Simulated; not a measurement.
# Si2OF: results and run times by method

Si2OF (SMILES F[Si]O[Si]) has 4 atoms, and is taken here as neutral and with spin multiplicity 2. A run at the MP2/def2-TZVPP level (146 basis functions) took 26 s, on 1 thread of an Intel Xeon Platinum 8259CL (Cascade Lake).

Neighbour distances: Si–F 1.64 Å, Si–O 1.65 to 1.69 Å. Single points, run with an electronic-structure code. Settings: unrestricted. Hardware for each run: 1 thread of an Intel Xeon Platinum 8259CL (Cascade Lake).

| Method | Basis | Energy (hartree) | Correlation energy (hartree) | Dipole (D) | Wall time | Notes |
| --- | --- | --- | --- | --- | --- | --- |
| PBE0 | def2-TZVPD (166 functions) | −753.77857 | – | 1.21 | 34 s | also forces |
| MP2 | def2-TZVPP (146 functions) | −752.98427 | −0.65058 | – | 26 s | 12 frozen orbitals |
| CCSD(T) | def2-SVP (64 functions) | −752.43519 | −0.53983 | – | 10 s | 12 frozen orbitals |

No ratio to PBE0/def2-TZVPD is drawn for MP2/def2-TZVPP or CCSD(T)/def2-SVP, since the runs differ in settings.

Another geometry was used too. Neighbour distances: Si–F 1.66 Å, Si–O 1.62 to 1.63 Å. Single point, run with an electronic-structure code. Settings: def2-SVP (64 functions); unrestricted; no search from other starts. r²SCAN-D4 took 5.4 s on 1 thread of an Intel Xeon Platinum 8259CL (Cascade Lake). Result: energy −753.63068 hartree.

The MP2/def2-TZVPP run was launched with `dft run input.yaml --threads 1 --pin off --max-ram 2610MiB --events-out events.jsonl --progress --plain --runs-dir runs`.

Times are wall-clock times, each measured once on a shared host, where other jobs can slow it. The times of the program are those of a development build of December 2026. Unless noted, its times include a search for a lower state from other starts. The results hold for the settings shown, and need not be converged.
